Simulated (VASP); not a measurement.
KAl3Pb2 at 2 levels of theory: results, times and hardware

The system is a crystal of composition KAl3Pb2. A run at the r²SCAN level (6 atoms, 6×6×4 k mesh) took 10 min in VASP, with 1 MPI rank on an Intel Xeon.

Cell: 6 atoms, space group P-3m1, edges of 4.813, 4.813 and 8.714 Å, angles of 90°, 90° and 120°, 29.14 Å³ per atom. Single points with forces and stress, run with VASP 6.6.1. Settings: a 6×6×4 k mesh; no spin polarisation. Each run used 1 MPI rank on an Intel Xeon.

Method  Basis                         Gap (eV)  Pressure (GPa)  Largest force (eV/Å)  Wall time
PBE     PAW (Al, K_sv, Pb_d), 500 eV  none      0.0             0.005                 92 s
r²SCAN  PAW (Al, K_sv, Pb_d), 550 eV  none      −1.4            0.147                 10 min

No ratio is drawn from the two times, since the runs differ in settings. The time of r²SCAN includes a first step with PBE, which took 2.3 min.

Each step of the r²SCAN run was launched with:
    mpirun -np 1 vasp_std > vasp.out

Times are wall-clock times, each measured once on a host shared with other jobs, which makes it rough. Results belong to these settings; their convergence is not shown here.
